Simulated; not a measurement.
# Timings for Ge2Sb: PBE, CCSD(T) and more

Ge2Sb has 3 atoms, and is taken here as neutral and with spin multiplicity 4, which need not be its ground state. A run at the CCSD(T)/def2-SVP level (90 basis functions) took 8.5 s, on 4 threads of an Arm Neoverse V1, building on an earlier run.

Neighbour distances: Ge–Sb 2.74 Å, Ge–Ge 2.29 Å. Single points, run with an electronic-structure code. Settings: unrestricted; no search from other starts. Each one ran with 4 threads of an Arm Neoverse V1.

| Method | Basis | Energy (hartree) | Correlation energy (hartree) | Wall time | Notes |
| --- | --- | --- | --- | --- | --- |
| PBE-D4 | def2-TZVP (146 functions) | −4393.61722 | – | 2.9 s | core potential; started from an earlier run |
| B97M-V | def2-TZVP (146 functions) | −4393.43550 | – | 12 s | core potential; started from an earlier run |
| r²SCAN-D4 | def2-TZVP (146 functions) | −4394.31149 | – | 8.0 s | core potential; started from an earlier run |
| HF | STO-3G (63 functions) | −10354.80214 | – | 1.2 s |  |
| HSE06-D4 | def2-TZVP (146 functions) | −4393.72283 | – | 4.7 s | core potential; started from an earlier run |
| PBE0-D4 | def2-TZVP (146 functions) | −4393.72200 | – | 6.0 s | core potential; started from an earlier run |
| r²SCAN0-D4 | def2-TZVP (146 functions) | −4394.24007 | – | 12 s | core potential; started from an earlier run |
| PBE-QIDH | def2-TZVP (146 functions) | −4392.84667 | – | 17 s | 22 frozen orbitals; core potential; started from an earlier run |
| MP2 | def2-TZVP (146 functions) | −4390.73213 | −0.75365 | 4.6 s | 22 frozen orbitals; core potential; started from an earlier run |
| RPA@PBE | def2-TZVP (146 functions) | −4391.02021 | −1.10603 | 4.6 s | 22 frozen orbitals; core potential; started from an earlier run |
| CCSD(T) | def2-SVP (90 functions) | −4389.97303 | −0.53029 | 8.5 s | 22 frozen orbitals; core potential; started from an earlier run |

No ratio to PBE-D4/def2-TZVP is drawn for the higher levels, because of different settings or a start from an earlier run. ⟨S²⟩ of the unrestricted determinant reaches 4.35, against 3.75 for a pure spin state.

The CCSD(T)/def2-SVP run was launched with `dft run in.yaml --threads 4 --pin off --events-out ev --progress --plain --max-ram 3916MiB`.

Each time is the wall time of a single run on a host shared with other jobs, which makes it rough. The times of the program are those of a development build of December 2026. Results belong to these settings; their convergence is not shown here.
